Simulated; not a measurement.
# How long does CCSD(T) take for BH4SF?

BH4SF has 7 atoms, and is taken here as neutral and with spin multiplicity 1. A run at the CCSD(T)/def2-TZVPP level (160 basis functions) needed 22 s, on 2 threads of an Arm Neoverse V1. Every run below took under a minute.

Neighbour distances: B–S 1.78 Å, S–H 1.34 Å, F–H 0.93 Å, B–H 1.19 Å. No bond of normal length joins BH3S and HF, which come within 2.32 Å. Single points, computed with an electronic-structure code. Hardware for each run: 2 threads of an Arm Neoverse V1.

| Method | Basis | Energy (hartree) | Correlation energy (hartree) | HOMO–LUMO gap (eV) | Wall time | Notes |
| --- | --- | --- | --- | --- | --- | --- |
| LDA | def2-TZVPP (160 functions) | −523.03244 | – | – | 0.80 s |  |
| PBE-D4 | def2-TZVPP (160 functions) | −525.05506 | – | – | 1.2 s |  |
| B97M-V | def2-TZVPP (160 functions) | −525.23936 | – | – | 5.5 s |  |
| r²SCAN-D4 | def2-TZVPP (160 functions) | −525.27943 | – | – | 2.8 s |  |
| B3LYP-D4 | def2-TZVPP (160 functions) | −525.40519 | – | – | 1.8 s |  |
| PBE0-D4 | def2-TZVPP (160 functions) | −525.09693 | – | 7.34 | 1.6 s |  |
| ωB97M-V | def2-TZVPP (160 functions) | −525.29531 | – | – | 6.0 s |  |
| B2PLYP | def2-TZVPP (160 functions) | −525.16043 | – | – | 3.0 s | 7 frozen orbitals |
| MP2 | def2-QZVPP (304 functions) | −524.68895 | −0.60843 | – | 9.5 s | 7 frozen orbitals |
| RPA@PBE | def2-TZVPP (160 functions) | −524.96005 | −0.93089 | – | 2.8 s | 7 frozen orbitals |
| CCSD(T) | def2-TZVPP (160 functions) | −524.67832 | −0.61498 | – | 22 s | 7 frozen orbitals |

On like hardware and at like settings, B2PLYP/def2-TZVPP took about 2.4 times as long as PBE-D4/def2-TZVPP, RPA@PBE/def2-TZVPP about 2.2 times and CCSD(T)/def2-TZVPP about 18 times. No ratio to PBE-D4/def2-TZVPP is drawn for MP2/def2-QZVPP, since the runs differ in settings.

The CCSD(T)/def2-TZVPP run was launched with `dft run in.yaml --threads 2 --pin off --events-out ev --progress --plain --max-ram 4352MiB`.

Each time is the wall time of a single run on a host shared with other jobs, which makes it rough. The times of the program are those of a development build of December 2026. Unless noted, its times include a search for a lower state from other starts. The results hold for the settings shown, and need not be converged.
